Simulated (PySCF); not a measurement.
What CAM-B3LYP and PBE0 cost for C6H12BNO

C6H12BNO (SMILES CC(=O)NB1CCCC1) has 21 atoms, and is taken here as neutral and with spin multiplicity 1. An NMR calculation at the PBE0/pcSseg-1 level (213 basis functions) needed 68 s in PySCF, on 1 thread of an Arm Neoverse N1. Every run below took under five minutes.

Neighbour distances include: C–O 1.21 Å, C–N 1.39 Å, C–C 1.51 to 1.54 Å, B–N 1.43 Å. NMR calculations, computed with PySCF 2.14.0 (with in-house routines). Settings: pcSseg-1 (213 functions); density fitting. Each one ran with 1 thread of an Arm Neoverse N1.

Method     Mean C shielding (ppm)  Mean H shielding (ppm)  HOMO–LUMO gap (eV)  Wall time  Notes
CAM-B3LYP  130.7                   29.44                   9.69                93 s
PBE0       132.7                   29.21                   7.21                68 s       continuum solvent, water

No ratio is drawn from the two times, since the runs differ in settings.

Each time is the wall time of a single run on a shared host, where other jobs can slow it. The results hold for the settings shown, and need not be converged.
